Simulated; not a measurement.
# SO4: results and run times by method

SO4 (SMILES O=S(=O)([O-])[O-]) has 5 atoms, and is taken here with a charge of −2 and with spin multiplicity 1. A geometry optimisation at the B3LYP-D4/def2-TZVPPD level (211 basis functions) finished in 57 s, on 4 threads of an Intel Xeon at 2.5 GHz (Skylake/Cascade Lake).

Neighbour distances at the start: S–O 1.55 Å. Geometry optimisations, computed with an electronic-structure code.
- LDA (def2-SVPD, 119 functions): 5.9 s on 2 threads of an Intel Xeon Platinum 8375C (Ice Lake); energy −695.22541 hartree
- r²SCAN-D4 (def2-TZVPPD, 211 functions): 40 s on 4 threads of an Intel Xeon at 2.5 GHz (Skylake/Cascade Lake); energy −699.04751 hartree
- HF (6-31G*, 79 functions): 7.0 s on 2 threads of an Intel Xeon Platinum 8375C (Ice Lake); energy −696.78356 hartree
- B3LYP-D4 (def2-TZVPPD, 211 functions): 57 s on 4 threads of an Intel Xeon at 2.5 GHz (Skylake/Cascade Lake); energy −699.22854 hartree
- PBE0-D4 (def2-TZVPPD, 211 functions): 19 s on 4 threads of an Arm Neoverse V1; energy −698.76009 hartree

No ratio to LDA/def2-SVPD is drawn for r²SCAN-D4/def2-TZVPPD, B3LYP-D4/def2-TZVPPD or PBE0-D4/def2-TZVPPD, since the runs differ in hardware and settings.

The B3LYP-D4/def2-TZVPPD run was launched with `dft run input.yaml --threads 4 --pin off --max-ram 10240MiB --backend cpu --events-out ev --progress --plain --runs-dir out`.

Each time is the wall time of a single run on a host shared with other jobs, which makes it rough. The program was a development build of December 2026, and later builds may differ in speed. Unless noted, its times include a search for a lower state from other starts. Results belong to these settings; their convergence is not shown here.
